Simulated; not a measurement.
CH6S2SeSi: results and run times by method

CH6S2SeSi (SMILES CS[SiH2][Se]S) has 11 atoms, and is taken here as neutral and with spin multiplicity 1. A run at the r²SCAN-D4/def2-SVP level (130 basis functions) needed 2.9 s, on 2 threads of an Arm Neoverse V2.

Neighbour distances include: Se–S 2.19 Å, Si–Se 2.32 Å, Si–S 2.14 Å, C–S 1.82 Å. Single points, computed with an electronic-structure code. Each run used 2 threads of an Arm Neoverse V2.

Method     Basis                     Energy (hartree)  Wall time  Notes
r²SCAN-D4  def2-SVP (130 functions)  −3528.42590       2.9 s      no search from other starts
HF         STO-3G (56 functions)     −3486.47589       0.34 s

No ratio is drawn from the two times, since the runs differ in settings.

The r²SCAN-D4/def2-SVP run was launched with:
    dft run input.yaml --threads 2 --pin off --max-ram 4350MiB --events-out events.jsonl --progress --plain --runs-dir runs

Each time is the wall time of a single run on a host shared with other jobs, which makes it rough. The times of the program are those of a development build of December 2026. Unless noted, its times include a search for a lower state from other starts. Results belong to these settings; their convergence is not shown here.
